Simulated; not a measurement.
# SiN3H3: results and run times by method

SiN3H3 has 7 atoms, and is taken here with a charge of +1 and with spin multiplicity 2. A run at the r²SCAN-D4/def2-SVP level (75 basis functions) finished in 8.7 s, on 1 thread of an AMD EPYC (Zen 3).

Neighbour distances: Si–N 1.79 Å, N–N 1.31 Å, Si–H 1.44 Å, N–H 1.01 Å. Single points, computed with an electronic-structure code. Settings: unrestricted. Each one ran with 1 thread of an AMD EPYC (Zen 3).
- r²SCAN-D4 (def2-SVP, 75 functions; no search from other starts): 8.7 s; energy −454.86392 hartree
- HF (STO-3G, 27 functions): 0.91 s; energy −448.32826 hartree

No cost ratio is given, since the runs differ in settings.

The r²SCAN-D4/def2-SVP run was launched with `dft run input.yaml --threads 1 --pin off --max-ram 2610MiB --events-out events.jsonl --progress --plain --runs-dir runs`.

Times are wall-clock times, each measured once on a shared host, where other jobs can slow it. The times of the program are those of a development build of December 2026. Unless noted, its times include a search for a lower state from other starts. The results hold for the settings shown, and need not be converged.
